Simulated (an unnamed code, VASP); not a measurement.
# Ba2HfZrO6: results and run times by method

The system is a periodic cell of composition Ba2HfZrO6. A run at the HSE06 level (40 atoms, 1×1×1 k mesh) finished in 2.4 min in VASP, on one NVIDIA H100 GPU and 1 MPI rank on an AMD EPYC 7R13 (Zen 3).

Cell: 40 atoms, edges of 8.338 Å, angles of 90°, 14.49 Å³ per atom. Single point with forces and stress, run with VASP 6.6.1. Settings: plane waves to 520 eV with PAW (Ba_sv, Hf_pv, O, Zr_sv); a 1×1×1 k mesh; no spin polarisation. HSE06 (PRECFOCK = Fast) took 2.4 min on one NVIDIA H100 GPU and 1 MPI rank on an AMD EPYC 7R13 (Zen 3). Result: gap 4.71 eV, pressure 3.2 GPa, largest force 0.143 eV/Å.

The time of HSE06 includes a first step with PBE, which took 36 s.

Starting cell: 40 atoms, space group P1, edges of 8.339 Å, angles of 90°, 14.49 Å³ per atom. Relaxation of the atoms and part of the cell, computed with the unnamed code. Further output: populations. Settings: plane waves to 420 eV with PAW; a 1×1×1 shifted k mesh; no spin polarisation; symmetry off; PBEsol. Result: relaxed volume 14.49 Å³/atom, gap 4.16 eV.

Each step of the HSE06 run was launched with `mpirun -np 1 vasp_gam > vasp.out`.

Times are wall-clock times, each measured once on a shared host, where other jobs can slow it. Other jobs may have used the GPU too. Gaps are read on the k mesh, which can miss the band edges. The 1×1×1 mesh is coarse, and a denser one would cost more. Results belong to these settings; their convergence is not shown here.
